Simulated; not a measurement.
The cost of calculations on Ge3Si2

Ge3Si2 has 5 atoms, and is taken here as neutral and with spin multiplicity 5, which need not be its ground state. A run at the CCSD(T)/def2-SVP level (132 basis functions) finished in 42 s, on 4 threads of an Intel Xeon at 2.6 GHz, building on an earlier run. Every run below took under a minute.

Neighbour distances: Ge–Ge 2.71 Å, Ge–Si 2.41 to 2.71 Å, Si–Si 2.69 Å. Single points, computed with an electronic-structure code. Settings: unrestricted; no search from other starts; started from an earlier run. Hardware for each run: 4 threads of an Intel Xeon at 2.6 GHz.

Method     Basis                      Energy (hartree)  Correlation energy (hartree)  Wall time  Notes
PBE-D4     def2-TZVP (218 functions)  −6808.74957       –                             4.1 s
r²SCAN-D4  def2-TZVP (218 functions)  −6809.87415       –                             11 s
LC-ωPBE    def2-TZVP (218 functions)  −6808.85473       –                             16 s
PBE0-D4    def2-TZVP (218 functions)  −6808.93672       –                             11 s
B2PLYP     def2-TZVP (218 functions)  −6808.59518       –                             16 s       37 frozen orbitals
MP2        def2-TZVP (218 functions)  −6804.78386       −0.89996                      20 s       37 frozen orbitals
CCSD(T)    def2-SVP (132 functions)   −6803.73276       −0.84499                      42 s       37 frozen orbitals

No ratio to PBE-D4/def2-TZVP is drawn for the higher levels, because of different settings or a start from an earlier run.

The CCSD(T)/def2-SVP run was launched with:
    dft run in.yaml --threads 4 --pin off --events-out ev --progress --plain --max-ram 4787MiB

Each time is the wall time of a single run on a host shared with other jobs, which makes it rough. The times of the program are those of a development build of December 2026. The results hold for the settings shown, and need not be converged.
